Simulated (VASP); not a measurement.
# What PBE and r²SCAN cost for ErAg

The system is a crystal of composition ErAg. A run at the r²SCAN level (2 atoms, 11×11×11 k mesh) took 20 min in VASP, with 1 MPI rank on an Intel Xeon Platinum 8488C (Sapphire Rapids).

Cell: 2 atoms, space group Pm-3m, edges of 3.574 Å, angles of 90°, 22.83 Å³ per atom. Single points with populations, run with VASP 6.6.1. Settings: spin-polarised.
- LDA (plane waves to 600 eV with PAW (Ag, Er); 11×11×11 mesh; also fields on a grid): 2.5 min with 1 MPI rank on an AMD EPYC 7R13 (Zen 3); no gap, pressure −2.0 GPa, net moment 2.37 μB
- PBE (plane waves to 600 eV with PAW (Ag, Er); 8×8×8 mesh; also fields on a grid): 2.2 min with 1 MPI rank on an Intel Xeon Platinum 8488C (Sapphire Rapids); no gap, pressure 4.6 GPa, net moment 2.52 μB
- r²SCAN (plane waves to 800 eV with PAW (Ag, Er); 11×11×11 mesh; also field gradients): 20 min with 1 MPI rank on an Intel Xeon Platinum 8488C (Sapphire Rapids); no gap, pressure 1.4 GPa, net moment 2.78 μB

No ratio to PBE is drawn for r²SCAN, since the runs differ in settings. The time of r²SCAN includes a first step with PBE, which took 6.3 min.

Each step of the r²SCAN run was launched with `mpirun -np 1 vasp_std > vasp.out`.

Each time is the wall time of a single run on a host shared with other jobs, which makes it rough. Some runs may not have reached the lowest state. Results belong to these settings; their convergence is not shown here.
